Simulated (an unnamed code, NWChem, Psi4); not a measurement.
HgH2: results and run times by method

HgH2 has 3 atoms, and is taken here as neutral and with spin multiplicity 1. A run at the CCSD(T)/def2-TZVPP level (87 basis functions) needed 2.6 s in the unnamed code, on 4 threads of an Intel Xeon at 2.5 GHz, building on an earlier run.

Neighbour distances: Hg–H 1.65 Å. Single points, computed with the unnamed code. Settings: no search from other starts; core potential; started from an earlier run. Each run used 4 threads of an Intel Xeon at 2.5 GHz.

Method      Basis                      Energy (hartree)  Correlation energy (hartree)  HOMO–LUMO gap (eV)  Wall time  Notes
PBE-D4      def2-TZVP (55 functions)   −154.69097        –                             5.54                1.2 s
r²SCAN-D4   def2-TZVP (55 functions)   −154.72677        –                             6.23                1.9 s
BHLYP-D4    def2-TZVP (55 functions)   −154.52726        –                             8.88                1.4 s
r²SCAN0-D4  def2-TZVP (55 functions)   −154.66837        –                             7.77                1.5 s
ωB97M-V     def2-TZVP (55 functions)   −154.56320        –                             10.65               3.0 s
B2PLYP      def2-TZVP (55 functions)   −154.45872        –                             –                   1.8 s      no frozen orbitals
MP2         def2-TZVP (55 functions)   −154.11994        −0.47023                      –                   0.82 s     no frozen orbitals
RPA@PBE     def2-TZVP (55 functions)   −154.25418        −0.62728                      –                   1.2 s      no frozen orbitals
CCSD(T)     def2-TZVPP (87 functions)  −154.32136        −0.67080                      –                   2.6 s      no frozen orbitals

No ratio to PBE-D4/def2-TZVP is drawn for the higher levels, because of different settings or a start from an earlier run.

Another geometry was used too. Neighbour distances: Hg–H 1.73 to 1.74 Å. Single points, run with Psi4 1.11. Settings: core potential.

Method  Basis                      Energy (hartree)  Correlation energy (hartree)  HOMO–LUMO gap (eV)  Notes
PBE0    def2-TZVP (55 functions)   −154.64955        –                             7.19
B2PLYP  def2-TZVP (55 functions)   −154.45446        –                             –                   no frozen orbitals; density fitting for correlation
MP4     def2-TZVP (55 functions)   −154.10717        −0.46007                      –                   no frozen orbitals
CCSD    def2-TZVPP (87 functions)  −154.29498        −0.64714                      –                   no frozen orbitals; density fitting; density fitting for correlation

No ratio to PBE0/def2-TZVP is drawn for B2PLYP/def2-TZVP, MP4/def2-TZVP or CCSD/def2-TZVPP, since the runs differ in hardware or settings.

The geometry is the same as just above. Single points, computed with NWChem 7.3.0. Settings: def2-SVP (42 functions); core potential. Each one ran with 1 thread of an Intel Xeon 6975P-C (Granite Rapids).

Method   Energy (hartree)  Correlation energy (hartree)  HOMO–LUMO gap (eV)  Notes
PBE      −154.67275        –                             5.63                also forces
HF       −153.63137        –                             12.36               also forces
B3LYP    −154.70311        –                             6.92                also forces
B2PLYP   −154.41642        –                             –
CCSD(T)  −154.01726        −0.38589                      –

With matching settings and hardware, B3LYP took about as long as PBE. No ratio to PBE is drawn for B2PLYP or CCSD(T), since the runs differ in settings.

The starting geometry is the same as just above. Geometry optimisations, computed with the unnamed code. Settings: def2-TZVP (55 functions); core potential.

Method     Energy (hartree)  Wall time  Hardware
r²SCAN-D4  −154.72677        12 s       1 thread, Intel Xeon Platinum 8488C (Sapphire Rapids)
PBE0-D4    −154.65411        4.9 s      1 thread, Arm Neoverse V2

No ratio is drawn from the two times, since the runs differ in hardware.

The CCSD(T)/def2-TZVPP run was launched with:
    dft run in.yaml --threads 4 --pin off --events-out ev --progress --plain --max-ram 3916MiB

Times are wall-clock times, each measured once on a host shared with other jobs, which makes it rough. The unnamed code was a development build of December 2026, and later builds may differ in speed. Unless noted, its times include a search for a lower state from other starts. Results belong to these settings; their convergence is not shown here.
